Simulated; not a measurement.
The cost of calculations on CH2BO

CH2BO (SMILES [CH2]B=O) has 5 atoms, and is taken here as neutral and with spin multiplicity 2. A run at the CCSD(T)/def2-TZVPP level (121 basis functions) took 19 s, on 2 threads of an Arm Neoverse V2. Every run below took under a minute.

Neighbour distances: B–O 1.21 Å, B–C 1.49 Å, C–H 1.08 Å. Single points, run with an electronic-structure code. Settings: def2-TZVPP (121 functions); unrestricted. Each one ran with 2 threads of an Arm Neoverse V2.

Method     Energy (hartree)  Correlation energy (hartree)  Wall time  Notes
PBE-D4     −139.26346        –                             1.2 s
r²SCAN-D4  −139.36040        –                             2.7 s
B3LYP-D4   −139.44787        –                             1.3 s
PBE0-D4    −139.26940        –                             1.4 s
ωB97M-V    −139.38324        –                             4.6 s
CCSD(T)    −139.14918        −0.49596                      19 s       3 frozen orbitals

No ratio to PBE-D4 is drawn for the higher levels, because of different settings or searches for a lower state.

The CCSD(T) run was launched with:
    dft run in.yaml --threads 2 --pin off --events-out ev --progress --plain --max-ram 4352MiB

Times are wall-clock times, each measured once on a shared host, where other jobs can slow it. The program was a development build of December 2026, and later builds may differ in speed. Unless noted, its times include a search for a lower state from other starts. Results belong to these settings; their convergence is not shown here.
